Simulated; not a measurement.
# What PBE and PBE0 cost for Cu6P

Cu6P has 7 atoms, and is taken here as neutral and with spin multiplicity 2. A run at the PBE0-D4/def2-TZVPD level (331 basis functions) took 1.8 min, on 4 threads of an Intel Xeon Platinum 8259CL (Cascade Lake).

Neighbour distances: Cu–Cu 2.36 to 2.70 Å, Cu–P 2.22 to 2.28 Å. Single points, run with an electronic-structure code. Settings: def2-TZVPD (331 functions); unrestricted; no search from other starts. Each run used 4 threads of an Intel Xeon Platinum 8259CL (Cascade Lake).
- PBE-D4 (started from an earlier run): 36 s; energy −10183.11813 hartree
- LC-ωPBE (started from an earlier run): 2.0 min; energy −10183.23542 hartree
- PBE0-D4: 1.8 min; energy −10183.06673 hartree

No ratio to PBE-D4 is drawn for LC-ωPBE or PBE0-D4, because of different settings or a start from an earlier run.

The PBE0-D4 run was launched with `dft run in.yaml --threads 4 --pin off --events-out ev --progress --plain --max-ram 8704MiB`.

Each time is the wall time of a single run on a shared host, where other jobs can slow it. The program was a development build of December 2026, and later builds may differ in speed. Results belong to these settings; their convergence is not shown here.
